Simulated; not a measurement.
# What PBEsol and HSE06 cost for Al33As31

The system is a supercell of composition Al33As31 with a charge of −2 per cell. A run at the HSE06 level (64 atoms, 1×1×1 shifted k mesh) needed 21 s, on one NVIDIA GB200 GPU and 8 threads of an Arm Neoverse V2. Every run below took under a minute.

Cell: 64 atoms, edges of 11.348 Å, angles of 90°, 22.83 Å³ per atom. Single point with forces, populations and analysis of states, run with an electronic-structure code. Settings: plane waves to 420 eV with PAW; a 1×1×1 shifted k mesh; no spin polarisation; symmetry off. HSE06 took 21 s on one NVIDIA GB200 GPU and 8 threads of an Arm Neoverse V2. Result: gap 1.66 eV, largest force 0.057 eV/Å.

Starting cell: 64 atoms, edges of 11.348 Å, angles of 90°, 22.83 Å³ per atom. Its atoms' positions may differ from those above. Relaxation of the atoms, computed with an electronic-structure code. Further output: populations. Settings: plane waves to 420 eV with PAW; a 1×1×1 shifted k mesh; no spin polarisation; symmetry off. PBEsol took 5.3 s on one NVIDIA GB200 GPU and 8 threads of an Arm Neoverse V2. Result: gap 1.02 eV.

The HSE06 run was launched with `dft run in.yaml --threads 8 --pin off --max-ram 118750MiB --runs-dir r --events-out ev --progress --plain --backend cuda --devices 0, --max-vram 170GiB`.

Each time is the wall time of a single run on a host shared with other jobs, which makes it rough. Other jobs may have used the GPU too. The times of the program are those of a development build of December 2026. Gaps lie between the cell's highest filled and lowest empty level on the k mesh. Results belong to these settings; their convergence is not shown here.
